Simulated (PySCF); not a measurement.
What B97-D and PBE0 cost for C4H5BN2O2

C4H5BN2O2 (SMILES OB(O)c1ncccn1) has 14 atoms, and is taken here as neutral and with spin multiplicity 1. An NMR calculation at the PBE0/pcSseg-1 level (178 basis functions) finished in 24 s in PySCF, on 1 thread of an Arm Neoverse V2. Every run below took under a minute.

Neighbour distances include: B–O 1.34 Å, C–N 1.32 to 1.34 Å, C–C 1.39 Å, B–C 1.61 Å. NMR calculations, run with PySCF 2.14.0 (with in-house routines). Settings: density fitting.

Method    Basis                     Mean C shielding (ppm)  Mean H shielding (ppm)  HOMO–LUMO gap (eV)  Wall time  Hardware                   Notes
B97-D     pcseg-1 (151 functions)   43.3                    24.64                   3.66                25 s       1 thread, Arm Neoverse V2  also field gradients and a triplet excitation
PBE0      pcSseg-1 (178 functions)  30.3                    24.10                   6.00                24 s       1 thread, Arm Neoverse V2  also field gradients
mPW1PW91  pcSseg-1 (178 functions)  29.4                    24.16                   6.03                26 s       1 thread, Arm Neoverse V1  also fields on a grid

No ratio to B97-D/pcseg-1 is drawn for PBE0/pcSseg-1 or mPW1PW91/pcSseg-1, since the runs differ in hardware or settings.

Times are wall-clock times, each measured once on a host shared with other jobs, which makes it rough. The results hold for the settings shown, and need not be converged.
